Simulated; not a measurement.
# Zn2Te: results and run times by method

Zn2Te has 3 atoms, and is taken here with a charge of +1 and with spin multiplicity 4, which need not be its ground state. A run at the CCSD(T)/def2-TZVP level (146 basis functions) took 19 s, on 4 threads of an Arm Neoverse V2, building on an earlier run.

Neighbour distances: Zn–Te 2.83 Å. Single points, run with an electronic-structure code. Settings: def2-TZVP (146 functions); unrestricted; no search from other starts; core potential; started from an earlier run. Hardware for each run: 4 threads of an Arm Neoverse V2.

| Method | Energy (hartree) | Correlation energy (hartree) | Wall time | Notes |
| --- | --- | --- | --- | --- |
| PBE-D4 | −3826.01633 | – | 2.1 s |  |
| r²SCAN-D4 | −3826.62297 | – | 5.5 s |  |
| B3LYP-D4 | −3826.75086 | – | 3.6 s |  |
| PBE0-D4 | −3826.06928 | – | 3.8 s |  |
| ωB97M-V | −3826.32237 | – | 12 s |  |
| B2PLYP | −3825.76453 | – | 4.7 s | 22 frozen orbitals |
| RPA@PBE | −3823.85303 | −1.52338 | 4.3 s | 22 frozen orbitals |
| CCSD(T) | −3823.55795 | −1.14054 | 19 s | 22 frozen orbitals |

No ratio to PBE-D4 is drawn for the higher levels, because of different settings or a start from an earlier run.

The CCSD(T) run was launched with `dft run in.yaml --threads 4 --pin off --events-out ev --progress --plain --max-ram 3916MiB`.

Each time is the wall time of a single run on a host shared with other jobs, which makes it rough. The times of the program are those of a development build of December 2026. Results belong to these settings; their convergence is not shown here.
